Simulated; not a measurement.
# How long does MP2 take for Ag3H3?

Ag3H3 has 6 atoms, and is taken here with a charge of −1 and with spin multiplicity 2. A run at the MP2/def2-TZVPD level (147 basis functions) needed 2.5 s, on 4 threads of an Arm Neoverse V1, building on an earlier run.

Neighbour distances: Ag–Ag 2.78 Å, Ag–H 1.67 Å. Single points, run with an electronic-structure code. Settings: def2-TZVPD (147 functions); unrestricted; no search from other starts; core potential; started from an earlier run. Each one ran with 4 threads of an Arm Neoverse V1.

| Method | Energy (hartree) | Correlation energy (hartree) | Wall time | Notes |
| --- | --- | --- | --- | --- |
| PBE-D4 | −442.86938 | – | 2.7 s | also forces |
| B97M-V | −442.80223 | – | 12 s |  |
| r²SCAN-D4 | −442.97845 | – | 6.5 s |  |
| LC-ωPBE | −442.86439 | – | 3.3 s |  |
| PBE0-D4 | −442.79453 | – | 4.0 s |  |
| MP2 | −441.59266 | −1.54090 | 2.5 s | no frozen orbitals |

No ratio to PBE-D4 is drawn for the higher levels, since the runs differ in settings.

The MP2 run was launched with `dft run in.yaml --threads 4 --pin off --events-out ev --progress --plain --max-ram 3916MiB`.

Times are wall-clock times, each measured once on a host shared with other jobs, which makes it rough. The program was a development build of December 2026, and later builds may differ in speed. The results hold for the settings shown, and need not be converged.
